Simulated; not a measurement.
# SO2F2: results and run times by method

SO2F2 (SMILES [O-][S+](F)OF) has 5 atoms, and is taken here as neutral and with spin multiplicity 1. A run at the CCSD(T)/def2-TZVP level (161 basis functions) needed 3.9 min, on 1 thread of an AMD EPYC (Zen 3). Every run below took under five minutes.

Neighbour distances: S–F 1.64 Å, S–O 1.45 to 1.70 Å, O–F 1.43 Å. Single points, run with an electronic-structure code. Each one ran with 1 thread of an AMD EPYC (Zen 3).

| Method | Basis | Energy (hartree) | Correlation energy (hartree) | HOMO–LUMO gap (eV) | Dipole (D) | Wall time | Notes |
| --- | --- | --- | --- | --- | --- | --- | --- |
| PBE0 | def2-TZVPD (206 functions) | −747.86628 | – | 6.62 | 1.90 | 24 s | also forces |
| CCSD(T) | def2-TZVP (161 functions) | −747.31890 | −1.21940 | – | – | 3.9 min | 9 frozen orbitals |

No ratio is drawn from the two times, since the runs differ in settings.

Another geometry was used too. Neighbour distances: S–F 1.68 Å, S–O 1.41 to 1.70 Å, O–F 1.40 Å. Single point, run with an electronic-structure code. Settings: def2-SVP (74 functions); no search from other starts. r²SCAN-D4 took 3.6 s on 1 thread of an AMD EPYC (Zen 3). Result: energy −747.55524 hartree.

The CCSD(T)/def2-TZVP run was launched with `dft run input.yaml --threads 1 --pin off --max-ram 2610MiB --events-out events.jsonl --progress --plain --runs-dir runs`.

Each time is the wall time of a single run on a host shared with other jobs, which makes it rough. The program was a development build of December 2026, and later builds may differ in speed. Unless noted, its times include a search for a lower state from other starts. Results belong to these settings; their convergence is not shown here.
